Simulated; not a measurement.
# The cost of calculations on HfGa31As32

The system is a supercell of composition HfGa31As32. A run at the HSE06 level (64 atoms, 1×1×1 shifted k mesh) needed 1.9 min, on one NVIDIA GB200 GPU and 8 threads of an Arm Neoverse V2. Every run below took under five minutes.

Cell: 64 atoms, edges of 11.320 Å, angles of 90°, 22.67 Å³ per atom. Single point with forces, populations and analysis of states, computed with an electronic-structure code. Settings: plane waves to 420 eV with PAW; a 1×1×1 shifted k mesh; spin-polarised; symmetry off. HSE06 took 1.9 min on one NVIDIA GB200 GPU and 8 threads of an Arm Neoverse V2. Result: largest force 0.280 eV/Å.

At one k point in this cell, the results of HSE06 may be off.

Starting cell: 64 atoms, edges of 11.320 Å, angles of 90°, 22.67 Å³ per atom. Its atoms' positions may differ from those above. Relaxation of the atoms, run with an electronic-structure code. Further output: populations. Settings: plane waves to 420 eV with PAW; a 1×1×1 shifted k mesh; spin-polarised; symmetry off. PBEsol took 16 s on one NVIDIA GB200 GPU and 8 threads of an Arm Neoverse V2. Result: gap 0.02 eV, net moment 0.96 μB.

The HSE06 run was launched with `dft run in.yaml --threads 8 --pin off --max-ram 118750MiB --runs-dir r --events-out ev --progress --plain --backend cuda --devices 0, --max-vram 170GiB`.

Times are wall-clock times, each measured once on a host shared with other jobs, which makes it rough. Other jobs may have used the GPU too. The times of the program are those of a development build of December 2026. With spin, its times can include a search for a lower state. Gaps lie between the cell's highest filled and lowest empty level on the k mesh. Results belong to these settings; their convergence is not shown here.
